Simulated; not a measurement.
# Timings for AlH2Cl2: HF and BHLYP

AlH2Cl2 has 5 atoms, and is taken here as neutral and with spin multiplicity 2. A geometry optimisation at the BHLYP/cc-pVDZ level (64 basis functions) took 12 s, on 2 threads of an Arm Neoverse V1. Every run below took under a minute.

Neighbour distances at the start: Al–Cl 2.15 Å, Cl–H 1.33 Å, Al–H 1.60 Å. No bond of normal length joins AlHCl and HCl, which come within 3.44 Å. Geometry optimisation, computed with an electronic-structure code. Settings: cc-pVDZ (64 functions); unrestricted. BHLYP took 12 s on 2 threads of an Arm Neoverse V1. Result: energy −1164.05678 hartree, dipole 3.24 D.

Neighbour distances at the start: Al–Cl 2.12 Å, Cl–H 1.32 Å, Al–H 1.58 Å. No bond of normal length joins AlHCl and HCl, which come within 2.77 Å. Geometry optimisation, run with an electronic-structure code. Settings: def2-SVP (64 functions); unrestricted. HF took 28 s on 1 thread of an Arm Neoverse V2. Result: energy −1161.75240 hartree, dipole 1.90 D.

The BHLYP/cc-pVDZ run was launched with `dft run input.yaml --threads 2 --pin off --max-ram 3072MiB --backend cpu --events-out ev --progress --plain --runs-dir out`.

Times are wall-clock times, each measured once on a shared host, where other jobs can slow it. The times of the program are those of a development build of December 2026. Unless noted, its times include a search for a lower state from other starts. The results hold for the settings shown, and need not be converged.
